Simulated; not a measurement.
# Timings for Ge2H4Se2: PBE, PBE0 and more

Ge2H4Se2 has 8 atoms, and is taken here with a charge of +1 and with spin multiplicity 2. A run at the PBE0-D4/def2-TZVP level (216 basis functions) took 9.0 s, on 4 threads of an Intel Xeon 6975P-C (Granite Rapids). Every run below took under ten seconds.

Neighbour distances: Ge–Se 2.39 Å, Ge–H 1.55 Å. Single points, run with an electronic-structure code. Settings: no search from other starts. Hardware for each run: 4 threads of an Intel Xeon 6975P-C (Granite Rapids).

| Method | Basis | Energy (hartree) | Wall time | Notes |
| --- | --- | --- | --- | --- |
| PBE-D4 | def2-TZVP (216 functions) | −8957.96591 | 3.5 s | unrestricted; started from an earlier run |
| RPBE-D4 | x2c-TZVPPall (248 functions) | −9059.30202 | 6.0 s | restricted open-shell; also forces |
| PBE0-D4 | def2-TZVP (216 functions) | −8958.21686 | 9.0 s | unrestricted |

No ratio to PBE-D4/def2-TZVP is drawn for PBE0-D4/def2-TZVP, since the runs differ in settings.

The PBE0-D4/def2-TZVP run was launched with `dft run in.yaml --threads 4 --pin off --events-out ev --progress --plain --max-ram 8704MiB`.

Each time is the wall time of a single run on a host shared with other jobs, which makes it rough. The times of the program are those of a development build of December 2026. The results hold for the settings shown, and need not be converged.
